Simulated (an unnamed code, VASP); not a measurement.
# The cost of calculations on Cd4Ge8S4

The system is an interface cell of composition Cd4Ge8S4. A run at the HSE06 level (16 atoms, 4×4×2 k mesh) needed 5.0 min in the unnamed code, on 4 threads of an Intel Xeon Platinum 8488C (Sapphire Rapids).

Cell: 16 atoms, edges of 4.191, 5.927 and 16.403 Å, angles of 90°. Single points with fields on a grid, run with the unnamed code. Settings: no spin polarisation. Each one ran with 4 threads of an Intel Xeon Platinum 8488C (Sapphire Rapids).

| Method | Basis | k mesh | Gap (eV) | Largest force (eV/Å) | Wall time | Notes |
| --- | --- | --- | --- | --- | --- | --- |
| r²SCAN | PAW (an earlier set), 500 eV | 6×4×2 | 0.11 | 0.083 | 46 s | also forces |
| HSE06 | PAW (an earlier set), 420 eV | 4×4×2 | 0.42 | – | 5.0 min |  |

No ratio is drawn from the two times, since the runs differ in settings.

The cell is the same as above. Single points with forces and stress, run with VASP 6.6.1. Settings: a 6×4×2 k mesh; no spin polarisation.

| Method | Basis | Gap (eV) | Largest force (eV/Å) | Hardware |
| --- | --- | --- | --- | --- |
| PBE | PAW (Cd, Ge_d, S), 410 eV | none | 0.029 | 1 MPI rank, Intel Xeon |
| r²SCAN | PAW (Cd, Ge_d, S), 450 eV | 0.10 | 0.095 | 1 MPI rank, Intel Xeon (Emerald Rapids) |

The HSE06 run was launched with `dft run input.yaml --threads 4 --pin off --max-ram 10240MiB --backend cpu --events-out ev --progress --plain --runs-dir out`.

Each time is the wall time of a single run on a shared host, where other jobs can slow it. The times of the unnamed code are those of a development build of December 2026. Gaps lie between the cell's highest filled and lowest empty level on the k mesh. The results hold for the settings shown, and need not be converged.
